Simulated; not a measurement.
# The cost of calculations on Pb3SeBr4

Pb3SeBr4 has 8 atoms, and is taken here with a charge of +1 and with spin multiplicity 2. A run at the PBE0-D4/def2-SVP level (238 basis functions) needed 38 s, on 6 threads of an Intel Xeon at 2.7 GHz. Every run below took under a minute.

Neighbour distances: Pb–Br 2.83 to 3.13 Å, Pb–Se 2.81 to 2.85 Å. Single points, computed with an electronic-structure code. Settings: def2-SVP (238 functions); unrestricted; no search from other starts; core potential. Each one ran with 6 threads of an Intel Xeon at 2.7 GHz.

| Method | Energy (hartree) | Wall time | Notes |
| --- | --- | --- | --- |
| PBE-D4 | −13273.59240 | 18 s | started from an earlier run |
| BHLYP-D4 | −13274.97941 | 29 s | started from an earlier run |
| PBE0-D4 | −13273.90801 | 38 s |  |

No ratio to PBE-D4 is drawn for BHLYP-D4 or PBE0-D4, because of different settings or a start from an earlier run.

The PBE0-D4 run was launched with `dft run in.yaml --threads 6 --pin off --events-out ev --progress --plain --max-ram 7833MiB`.

Each time is the wall time of a single run on a host shared with other jobs, which makes it rough. The program was a development build of December 2026, and later builds may differ in speed. Results belong to these settings; their convergence is not shown here.
